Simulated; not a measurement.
# CH3BSSi at 6 levels of theory: results, times and hardware

CH3BSSi has 7 atoms, and is taken here as neutral and with spin multiplicity 1. A run at the CCSD(T)/def2-TZVPP level (188 basis functions) finished in 39 s, on 2 threads of an Arm Neoverse V2.

Neighbour distances include: C–S 1.70 Å, Si–C 1.75 Å, B–Si 1.86 Å, B–C 1.50 Å. Single points, run with an electronic-structure code. Settings: def2-TZVPP (188 functions). Hardware for each run: 2 threads of an Arm Neoverse V2.
- PBE-D4: 2.2 s; energy −752.00132 hartree
- r²SCAN-D4: 4.8 s; energy −752.31182 hartree
- B3LYP-D4: 2.7 s; energy −752.45564 hartree
- PBE0-D4: 3.1 s; energy −752.06438 hartree, HOMO–LUMO gap 5.11 eV
- ωB97M-V: 9.0 s; energy −752.32869 hartree
- CCSD(T) (12 frozen orbitals): 39 s; energy −751.32108 hartree, correlation energy −0.61293 hartree

At the same numerical settings on the same kind of machine, r²SCAN-D4 took about 2.2 times as long as PBE-D4, ωB97M-V about 4.1 times and CCSD(T) about 17 times.

The CCSD(T) run was launched with `dft run in.yaml --threads 2 --pin off --events-out ev --progress --plain --max-ram 4352MiB`.

Each time is the wall time of a single run on a shared host, where other jobs can slow it. The program was a development build of December 2026, and later builds may differ in speed. Unless noted, its times include a search for a lower state from other starts. Results belong to these settings; their convergence is not shown here.
